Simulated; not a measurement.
# How long does HSE06 take for PrP?

The system is a crystal of composition PrP. A run at the HSE06 level (4 atoms, 2×4×4 k mesh) needed 22 s, on 4 threads of an Arm Neoverse V1. Every run below took under five minutes.

Cell: 4 atoms, space group Fm-3m, edges of 8.287, 4.144 and 4.144 Å, angles of 60°, 25.15 Å³ per atom. Single points with forces and stress, computed with an electronic-structure code. Settings: plane waves to 420 eV with PAW; no spin polarisation.
- PBE+U (4×7×7 mesh; U = 4.4 eV on Pr): 1.7 min on 2 threads of an Intel Xeon Platinum 8259CL (Cascade Lake); no gap, pressure 1.0 GPa
- HSE06 (2×4×4 mesh; also fields on a grid): 22 s on 4 threads of an Arm Neoverse V1; gap 0.16 eV, pressure 2.6 GPa

No cost ratio is given, since the runs differ in hardware and settings.

The HSE06 run was launched with `dft run input.yaml --threads 4 --pin off --max-ram 10240MiB --backend cpu --events-out ev --progress --plain --runs-dir out`.

Times are wall-clock times, each measured once on a host shared with other jobs, which makes it rough. The program was a development build of December 2026, and later builds may differ in speed. Gaps are read on the k mesh, which can miss the band edges. The results hold for the settings shown, and need not be converged.
